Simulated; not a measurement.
What HF and r²SCAN cost for In2SiH3F

In2SiH3F has 7 atoms, and is taken here as neutral and with spin multiplicity 1. A run at the r²SCAN-D4/def2-SVP level (99 basis functions) took 7.8 s, on 1 thread of an Intel Xeon at 2.5 GHz (Skylake/Cascade Lake). Every run below took under ten seconds.

Neighbour distances: In–Si 2.80 to 3.12 Å, In–F 2.20 Å, In–H 2.04 Å, Si–H 1.52 to 1.53 Å. Single points, run with an electronic-structure code. Each run used 1 thread of an Intel Xeon at 2.5 GHz (Skylake/Cascade Lake).

Method     Basis                    Energy (hartree)  HOMO–LUMO gap (eV)  Wall time  Notes
r²SCAN-D4  def2-SVP (99 functions)  −771.31617        2.98                7.8 s      no search from other starts; core potential
HF         STO-3G (71 functions)    −11750.98815      –                   7.8 s

No cost ratio is given, since the runs differ in settings. A busy host probably lengthened the run of HF/STO-3G.

The r²SCAN-D4/def2-SVP run was launched with:
    dft run input.yaml --threads 1 --pin off --max-ram 2610MiB --events-out events.jsonl --progress --plain --runs-dir runs

Each time is the wall time of a single run on a shared host, where other jobs can slow it. The times of the program are those of a development build of December 2026. Unless noted, its times include a search for a lower state from other starts. The results hold for the settings shown, and need not be converged.
